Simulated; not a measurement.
# How long does CCSD(T) take for HfSiH4O4F4?

HfSiH4O4F4 has 14 atoms, and is taken here as neutral and with spin multiplicity 1. A run at the CCSD(T)/def2-SVP level (169 basis functions) finished in 2.0 min, on 8 threads of an Arm Neoverse V2. Every run below took under five minutes.

Neighbour distances include: Hf–Si 3.13 Å, Hf–F 2.45 Å, Hf–O 1.92 to 2.10 Å, Si–F 1.60 to 1.94 Å. The geometry comes from a search for a transition state. Single points, computed with an electronic-structure code. Settings: core potential.

| Method | Basis | Energy (hartree) | Dipole (D) | Wall time | Hardware | Notes |
| --- | --- | --- | --- | --- | --- | --- |
| PBE-D4 | def2-TZVPP | −1040.25167 | 3.99 | 2.4 s | 1 × NVIDIA H100 + 2 threads, AMD EPYC 7R13 (Zen 3) | also forces |
| r²SCAN-D4 | def2-TZVPP | −1040.76962 | 3.99 | 3.2 s | 1 × NVIDIA H100 + 2 threads, AMD EPYC 7R13 (Zen 3) | also forces |
| B3LYP-D4 | def2-TZVPP | −1041.11653 | 4.01 | 2.6 s | 1 × NVIDIA H100 + 2 threads, AMD EPYC 7R13 (Zen 3) | also forces |
| PBE0-D4 | def2-TZVPP | −1040.23348 | 4.01 | 2.7 s | 1 × NVIDIA H100 + 2 threads, AMD EPYC 7R13 (Zen 3) | also forces |
| ωB97M-V | def2-TZVPP | −1040.80107 | 3.94 | 4.8 s | 1 × NVIDIA H100 + 2 threads, AMD EPYC 7R13 (Zen 3) | also forces |
| PBE-QIDH | def2-TZVPP | −1039.98934 | – | 3.3 s | 1 × NVIDIA H100 + 2 threads, AMD EPYC 7R13 (Zen 3) |  |
| MP2 | def2-TZVPP | −1039.24570 | – | 2.1 s | 1 × NVIDIA H100 + 2 threads, AMD EPYC 7R13 (Zen 3) |  |
| CCSD(T) | def2-SVP (169 functions) | −1037.67706 | – | 2.0 min | 8 threads, Arm Neoverse V2 |  |
| CCSD(T) | def2-TZVPP | −1039.32213 | – | 38 s | 1 × NVIDIA H100 + 2 threads, AMD EPYC 7R13 (Zen 3) |  |

No ratio to PBE-D4/def2-TZVPP is drawn for the higher levels, because of different hardware or settings or a GPU on a shared host.

The CCSD(T)/def2-SVP run was launched with `dft run input.yaml --threads 8 --pin off --max-ram 18432MiB --backend cpu --events-out ev --progress --plain --runs-dir out`.

Each time is the wall time of a single run on a shared host, where other jobs can slow it. Other jobs may have used the GPU too. The program was a development build of December 2026, and later builds may differ in speed. Unless noted, its times include a search for a lower state from other starts. Results belong to these settings; their convergence is not shown here.
